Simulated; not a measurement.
# The cost of calculations on C2H3OSi

C2H3OSi (SMILES OC1=[Si-]C1) has 7 atoms, and is taken here with a charge of −1 and with spin multiplicity 1. A run at the CCSD(T)/def2-TZVPPD level (213 basis functions) finished in 64 s, on 2 threads of an Arm Neoverse V2.

Neighbour distances include: Si–C 1.72 to 2.05 Å, C–O 1.38 Å, C–C 1.46 Å, O–H 0.96 Å. Single points, computed with an electronic-structure code. Settings: def2-TZVPPD (213 functions). Hardware for each run: 2 threads of an Arm Neoverse V2.

| Method | Energy (hartree) | Correlation energy (hartree) | HOMO–LUMO gap (eV) | Wall time | Notes |
| --- | --- | --- | --- | --- | --- |
| PBE-D4 | −442.41982 | – | – | 2.1 s |  |
| r²SCAN-D4 | −442.62366 | – | – | 4.2 s |  |
| B3LYP-D4 | −442.76423 | – | – | 3.3 s |  |
| PBE0-D4 | −442.44125 | – | 3.35 | 3.0 s |  |
| ωB97M-V | −442.65691 | – | – | 10 s |  |
| CCSD(T) | −441.98673 | −0.76056 | – | 64 s | 8 frozen orbitals |

On like hardware and at like settings, r²SCAN-D4 took about 2.0 times as long as PBE-D4, ωB97M-V about 4.7 times and CCSD(T) about 30 times. The highest filled level lies above zero in at least one run, where the extra charge is then held only by the finite basis.

The CCSD(T) run was launched with `dft run in.yaml --threads 2 --pin off --events-out ev --progress --plain --max-ram 4352MiB`.

Each time is the wall time of a single run on a host shared with other jobs, which makes it rough. The program was a development build of December 2026, and later builds may differ in speed. Unless noted, its times include a search for a lower state from other starts. The results hold for the settings shown, and need not be converged.
